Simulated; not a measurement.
# How long does PBE0 take for B16N16H36?

B16N16H36 has 68 atoms, and is taken here as neutral and with spin multiplicity 1. A run at the PBE0-D4/def2-SVP level (628 basis functions) took 9.0 s, on one NVIDIA H100 GPU and 2 threads of an AMD EPYC 7R13 (Zen 3), building on an earlier run.

Neighbour distances: B–N 1.56 to 1.64 Å, N–H 1.02 to 1.03 Å, B–H 1.22 to 1.23 Å. Single points, computed with an electronic-structure code. Settings: def2-SVP (628 functions); no search from other starts; density fitting; started from an earlier run. Hardware for each run: one NVIDIA H100 GPU and 2 threads of an AMD EPYC 7R13 (Zen 3).

| Method | Energy (hartree) | HOMO–LUMO gap (eV) | Dipole (D) | Wall time | Notes |
| --- | --- | --- | --- | --- | --- |
| PBE-D4 | −1294.00532 | 3.72 | 15.59 | 9.0 s | also forces |
| r²SCAN-D4 | −1294.92925 | 4.56 | – | 6.5 s |  |
| PBE0-D4 | −1294.21745 | 6.01 | – | 9.0 s |  |

No ratio to PBE-D4 is drawn for r²SCAN-D4 or PBE0-D4, since the runs differ in settings.

The PBE0-D4 run was launched with `dft run in.yaml --threads 2 --pin off --events-out ev --progress --plain --max-ram 32768MiB --backend cuda --devices 0, --max-vram 18GiB`.

Times are wall-clock times, each measured once on a shared host, where other jobs can slow it. Other jobs may have used the GPU too. The program was a development build of December 2026, and later builds may differ in speed. The results hold for the settings shown, and need not be converged.
